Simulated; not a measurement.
# C2H7AlS2 at 3 levels of theory: results, times and hardware

C2H7AlS2 has 12 atoms, and is taken here as neutral and with spin multiplicity 1. A run at the CCSD(T)/def2-SVP level (117 basis functions) needed 18 s, on 2 threads of an Intel Xeon at 2.5 GHz (Skylake/Cascade Lake). Every run below took under a minute.

Neighbour distances include: Al–S 2.21 to 2.69 Å, C–S 1.88 Å, Al–C 1.95 to 1.96 Å, S–H 1.35 Å. Single points, computed with an electronic-structure code. Each one ran with 2 threads of an Intel Xeon at 2.5 GHz (Skylake/Cascade Lake).
- MP2 (def2-TZVPP, 286 functions; 17 frozen orbitals): 18 s; energy −1117.70151 hartree, correlation energy −0.78974 hartree
- CCSD(T) (def2-SVP, 117 functions; 17 frozen orbitals): 18 s; energy −1117.16570 hartree, correlation energy −0.70301 hartree

No ratio is drawn from the two times, since the runs differ in settings.

Another geometry was used too. Neighbour distances include: Al–S 2.21 to 2.51 Å, C–S 1.89 Å, Al–C 1.98 to 2.00 Å, S–H 1.32 to 1.33 Å. Single point, computed with an electronic-structure code. Settings: def2-SVP (117 functions); no search from other starts. r²SCAN-D4 took 4.2 s on 2 threads of an Intel Xeon at 2.5 GHz (Skylake/Cascade Lake). Result: energy −1118.78139 hartree, HOMO–LUMO gap 5.24 eV.

The CCSD(T)/def2-SVP run was launched with `dft run input.yaml --threads 2 --pin off --max-ram 5220MiB --events-out events.jsonl --progress --plain --runs-dir runs`.

Times are wall-clock times, each measured once on a shared host, where other jobs can slow it. The program was a development build of December 2026, and later builds may differ in speed. Unless noted, its times include a search for a lower state from other starts. Results belong to these settings; their convergence is not shown here.
